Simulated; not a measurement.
# HgIn2Te4: results and run times by method

The system is a crystal of composition HgIn2Te4. A relaxation of cell and atoms at the r²SCAN+rVV10 level (7 atoms, 4×4×6 k mesh) needed 84 s, on 2 threads of an AMD EPYC 7R13 (Zen 3).

Starting cell: 7 atoms, space group P4/mmm, edges of 7.707, 7.707 and 3.496 Å, angles of 90°, 29.67 Å³ per atom. Relaxation of cell and atoms, run with an electronic-structure code. Settings: plane waves to 500 eV with PAW; a 4×4×6 k mesh; no spin polarisation. r²SCAN+rVV10 took 84 s on 2 threads of an AMD EPYC 7R13 (Zen 3). Result: relaxed volume 30.58 Å³/atom, no gap.

Starting cell: 7 atoms, space group P4/mmm, edges of 7.593, 7.593 and 4.407 Å, angles of 90°, 36.30 Å³ per atom. Relaxation of cell and atoms, computed with an electronic-structure code. Further output: fields on a grid. Settings: plane waves to 420 eV with PAW; a 4×4×6 k mesh; no spin polarisation. PBEsol took 1.8 min on 2 threads of an AMD EPYC 7R13 (Zen 3). Result: relaxed volume 29.67 Å³/atom, no gap.

The r²SCAN+rVV10 run was launched with `dft run input.yaml --threads 2 --pin off --max-ram 20275MiB --backend cpu --events-out ev --progress --plain --runs-dir out`.

Times are wall-clock times, each measured once on a shared host, where other jobs can slow it. The program was a development build of December 2026, and later builds may differ in speed. Results belong to these settings; their convergence is not shown here.
